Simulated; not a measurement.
# C2H9BGaOSb at 2 levels of theory: results, times and hardware

C2H9BGaOSb has 15 atoms, and is taken here with a charge of +1 and with spin multiplicity 2. A run at the r²SCAN-D4/def2-TZVPP level (348 basis functions) took 12 s, on one NVIDIA H100 GPU and 2 threads of an AMD EPYC 7R13 (Zen 3). Every run below took under a minute.

Neighbour distances include: Ga–Sb 2.65 Å, C–Sb 2.23 Å, B–Sb 2.62 Å, Ga–O 1.80 Å. Single points, run with an electronic-structure code. Settings: def2-TZVPP (348 functions); unrestricted; core potential. Hardware for each run: one NVIDIA H100 GPU and 2 threads of an AMD EPYC 7R13 (Zen 3).
- PBE-D4: 7.0 s; energy −2346.09792 hartree
- r²SCAN-D4: 12 s; energy −2346.60385 hartree

No cost ratio is given, because of searches for a lower state.

The r²SCAN-D4 run was launched with `dft run in.yaml --threads 2 --pin off --events-out ev --progress --plain --max-ram 32768MiB --backend cuda --devices 0, --max-vram 18GiB`.

Times are wall-clock times, each measured once on a shared host, where other jobs can slow it. Other jobs may have used the GPU too. The times of the program are those of a development build of December 2026. Unless noted, its times include a search for a lower state from other starts. Results belong to these settings; their convergence is not shown here.
